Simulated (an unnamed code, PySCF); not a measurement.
# Timings for C4HF5: r²SCAN and more

C4HF5 (SMILES FC1=C(C(F)(F)F)C1F) has 10 atoms, and is taken here as neutral and with spin multiplicity 1.

Neighbour distances: C–F 1.30 to 1.36 Å, C–C 1.31 to 1.51 Å, C–H 1.08 Å. Single points, run with the unnamed code. Hardware for each run: 4 threads of an Arm Neoverse V1.

| Method | Basis | Energy (hartree) | Wall time | Notes |
| --- | --- | --- | --- | --- |
| r²SCAN-D4 | def2-SVP (131 functions) | −651.34929 | 1.7 s | no search from other starts |
| HF | STO-3G (46 functions) | −640.27432 | 0.18 s |  |

No cost ratio is given, since the runs differ in settings.

Neighbour distances: C–F 1.30 to 1.36 Å, C–C 1.31 to 1.51 Å, C–H 1.08 Å. NMR calculation with field gradients, computed with PySCF 2.14.0 (with in-house routines). Settings: pcSseg-1 (158 functions); density fitting; PBE0. Result: mean C shielding 71.9 ppm, mean H shielding 26.36 ppm, HOMO–LUMO gap 8.16 eV.

The r²SCAN-D4/def2-SVP run was launched with `dft run input.yaml --threads 4 --pin off --max-ram 7830MiB --events-out events.jsonl --progress --plain --runs-dir runs`.

Times are wall-clock times, each measured once on a host shared with other jobs, which makes it rough. The times of the unnamed code are those of a development build of December 2026. Unless noted, its times include a search for a lower state from other starts. Results belong to these settings; their convergence is not shown here.
